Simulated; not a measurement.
The cost of calculations on BaHg2

The system is a periodic cell of composition BaHg2. A relaxation of cell and atoms at the r²SCAN level (6 atoms, 8×8×8 k mesh) took 2.1 min, on 4 threads of an Arm Neoverse V1.

Starting cell: 6 atoms, edges of 6.673 Å, angles of 134.4°, 102.6° and 94.7°, 32.51 Å³ per atom. Relaxations of cell and atoms, run with an electronic-structure code. Settings: an 8×8×8 k mesh; no spin polarisation.

Method  Basis        Relaxed volume (Å³/atom)  Gap (eV)  Wall time  Hardware
PBE     PAW, 420 eV  33.29                     none      11 min     1 thread, AMD EPYC 7571
r²SCAN  PAW, 500 eV  32.17                     none      2.1 min    4 threads, Arm Neoverse V1

No cost ratio is given, since the runs differ in hardware and settings.

The r²SCAN run was launched with:
    dft run input.yaml --threads 4 --pin off --max-ram 8192MiB --backend cpu --events-out ev --progress --plain --runs-dir out

Times are wall-clock times, each measured once on a shared host, where other jobs can slow it. The program was a development build of December 2026, and later builds may differ in speed. Results belong to these settings; their convergence is not shown here.
